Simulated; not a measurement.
# The cost of calculations on Be3P4Te

The system is a crystal of composition Be3P4Te. A relaxation of cell and atoms at the r²SCAN+rVV10 level (8 atoms, 8×8×8 k mesh) took 89 s, on 4 threads of an Arm Neoverse V1.

Starting cell: 8 atoms, space group R3m, edges of 11.234 Å, angles of 18.6°, 15.73 Å³ per atom. Relaxation of cell and atoms, run with an electronic-structure code. Settings: plane waves to 500 eV with PAW; an 8×8×8 k mesh; no spin polarisation. r²SCAN+rVV10 took 89 s on 4 threads of an Arm Neoverse V1. Result: relaxed volume 16.03 Å³/atom, no gap.

Starting cell: 8 atoms, space group P1, edges of 11.472, 11.489 and 11.468 Å, angles of 18.1°, 18.4° and 18.1°, 16.06 Å³ per atom. Relaxation of cell and atoms, run with an electronic-structure code. Settings: plane waves to 420 eV with PAW; a 6×6×6 k mesh; no spin polarisation. PBEsol took 4.4 min on 4 threads of an Arm Neoverse V1. Result: relaxed volume 16.14 Å³/atom, no gap.

The r²SCAN+rVV10 run was launched with `dft run input.yaml --threads 4 --pin off --max-ram 4608MiB --backend cpu --events-out ev --progress --plain --runs-dir out`.

Times are wall-clock times, each measured once on a host shared with other jobs, which makes it rough. The times of the program are those of a development build of December 2026. The results hold for the settings shown, and need not be converged.
